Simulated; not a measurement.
AuSi31 at 4 levels of theory: results, times and hardware

The system is a supercell of composition AuSi31. A run at the HSE06 level (32 atoms, 1×1×1 shifted k mesh) took 73 s, on one NVIDIA H100 GPU and 2 threads of an AMD EPYC 7R13 (Zen 3), building on an earlier run. Every run below took under ten minutes.

Cell: 32 atoms, edges of 9.474 Å, angles of 109.5°, 20.46 Å³ per atom. Single points with forces, run with an electronic-structure code. Settings: a 1×1×1 shifted k mesh; spin-polarised; total moment held. Hardware for each run: one NVIDIA H100 GPU and 2 threads of an AMD EPYC 7R13 (Zen 3).

Method  Basis                         Gap (eV)  Largest force (eV/Å)  Net moment (μB)  Wall time  Notes
LDA     PAW (an earlier set), 420 eV  0.11      0.199                 1.00             15 s
PBE     PAW (an earlier set), 550 eV  0.18      0.017                 1.00             15 s
r²SCAN  PAW (an earlier set), 500 eV  0.30      0.068                 1.00             28 s
HSE06   PAW (an earlier set), 420 eV  –         0.061                 –                73 s       started from an earlier run; also populations, field gradients and analysis of states

No ratio to PBE is drawn for r²SCAN or HSE06, since the runs differ in settings. At one k point in this cell, the results of HSE06 may be off.

Another structure of this composition, at the start: 32 atoms, edges of 9.429 Å, angles of 109.5°, 20.16 Å³ per atom. Relaxation of the atoms, computed with an electronic-structure code. Further output: populations and fields on a grid. Settings: plane waves to 500 eV with PAW; a 2×2×2 shifted k mesh; spin-polarised. r²SCAN took 6.2 min on 8 threads of an Arm Neoverse V1. Result: gap 0.15 eV.

The r²SCAN (relaxation) run was launched with:
    dft run input.yaml --threads 8 --pin off --max-ram 20480MiB --backend cpu --events-out ev --progress --plain --runs-dir out

Times are wall-clock times, each measured once on a host shared with other jobs, which makes it rough. Other jobs may have used the GPU too. The times of the program are those of a development build of December 2026. With spin, its times can include a search for a lower state. Gaps lie between the cell's highest filled and lowest empty level on the k mesh. The 1×1×1 mesh is coarse, and a denser one would cost more. Some runs may not have reached the lowest state. The results hold for the settings shown, and need not be converged.
